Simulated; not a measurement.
Timings for CH5AlGeSi: HF and r²SCAN

CH5AlGeSi has 9 atoms, and is taken here as neutral and with spin multiplicity 1. A run at the r²SCAN-D4/def2-SVP level (107 basis functions) finished in 4.8 s, on 2 threads of an Intel Xeon at 2.5 GHz (Skylake/Cascade Lake). Every run below took under ten seconds.

Neighbour distances include: Ge–Si 2.36 Å, Al–Ge 2.49 Å, Al–Si 2.64 Å, Si–C 1.90 Å. Single points, computed with an electronic-structure code. Each one ran with 2 threads of an Intel Xeon at 2.5 GHz (Skylake/Cascade Lake).

Method     Basis                     Energy (hartree)  Wall time  Notes
r²SCAN-D4  def2-SVP (107 functions)  −2649.44101       4.8 s      no search from other starts
HF         STO-3G (46 functions)     −2616.53724       1.2 s

No cost ratio is given, since the runs differ in settings.

The r²SCAN-D4/def2-SVP run was launched with:
    dft run input.yaml --threads 2 --pin off --max-ram 4350MiB --events-out events.jsonl --progress --plain --runs-dir runs

Times are wall-clock times, each measured once on a shared host, where other jobs can slow it. The program was a development build of December 2026, and later builds may differ in speed. Unless noted, its times include a search for a lower state from other starts. The results hold for the settings shown, and need not be converged.
